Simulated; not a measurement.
# C4H7BN2: results and run times by method

C4H7BN2 (SMILES Bn1cnc(C)c1) has 14 atoms, and is taken here as neutral and with spin multiplicity 1. A run at the CCSD(T)/def2-SVP level (133 basis functions) took 18 s, on 2 threads of an Intel Xeon 6975P-C (Granite Rapids). Every run below took under a minute.

Neighbour distances include: C–N 1.29 to 1.39 Å, C–C 1.36 to 1.49 Å, B–N 1.42 Å, C–H 1.09 to 1.10 Å. Single points, run with an electronic-structure code. Hardware for each run: 2 threads of an Intel Xeon 6975P-C (Granite Rapids).
- MP2 (def2-TZVPP, 315 functions; 7 frozen orbitals): 13 s; energy −290.40014 hartree, correlation energy −1.14347 hartree
- CCSD(T) (def2-SVP, 133 functions; 7 frozen orbitals): 18 s; energy −289.96124 hartree, correlation energy −1.02543 hartree

No ratio is drawn from the two times, since the runs differ in settings.

Another geometry was used too. Neighbour distances include: C–N 1.29 to 1.39 Å, C–C 1.36 to 1.48 Å, B–N 1.41 Å, C–H 1.07 to 1.09 Å. Single point, run with an electronic-structure code. Settings: def2-SVP (133 functions); no search from other starts. r²SCAN-D4 took 1.7 s on 2 threads of an Intel Xeon 6975P-C (Granite Rapids). Result: energy −290.62014 hartree, HOMO–LUMO gap 3.76 eV.

The CCSD(T)/def2-SVP run was launched with `dft run input.yaml --threads 2 --pin off --max-ram 5220MiB --events-out events.jsonl --progress --plain --runs-dir runs`.

Each time is the wall time of a single run on a shared host, where other jobs can slow it. The times of the program are those of a development build of December 2026. Unless noted, its times include a search for a lower state from other starts. The results hold for the settings shown, and need not be converged.
